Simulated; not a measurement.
# TiGa31As32 at 2 levels of theory: results, times and hardware

The system is a supercell of composition TiGa31As32 with a charge of +1 per cell. A run at the r²SCAN level (64 atoms, 1×1×1 shifted k mesh) needed 15 s, on one NVIDIA H100 GPU and 11 threads of an AMD EPYC 7R13 (Zen 3). Every run below took under a minute.

Cell: 64 atoms, edges of 11.320 Å, angles of 90°, 22.67 Å³ per atom. Single point with forces, populations and analysis of states, run with an electronic-structure code. Settings: plane waves to 500 eV with PAW; a 1×1×1 shifted k mesh; spin-polarised; symmetry off. r²SCAN took 15 s on one NVIDIA H100 GPU and 11 threads of an AMD EPYC 7R13 (Zen 3). Result: gap 1.11 eV, largest force 0.202 eV/Å.

Starting cell: 64 atoms, edges of 11.320 Å, angles of 90°, 22.67 Å³ per atom. Its atoms' positions may differ from those above. Relaxation of the atoms, computed with an electronic-structure code. Further output: populations. Settings: plane waves to 420 eV with PAW; a 1×1×1 shifted k mesh; spin-polarised; symmetry off. PBEsol took 10 s on one NVIDIA H100 GPU and 11 threads of an AMD EPYC 7R13 (Zen 3). Result: gap 0.83 eV.

The r²SCAN run was launched with `dft run in.yaml --threads 11 --pin off --max-ram 161500MiB --runs-dir r --events-out ev --progress --plain --backend cuda --devices 0, --max-vram 75GiB`.

Times are wall-clock times, each measured once on a host shared with other jobs, which makes it rough. Other jobs may have used the GPU too. The program was a development build of December 2026, and later builds may differ in speed. With spin, its times can include a search for a lower state. Gaps lie between the cell's highest filled and lowest empty level on the k mesh. Some runs may not have reached the lowest state. Results belong to these settings; their convergence is not shown here.
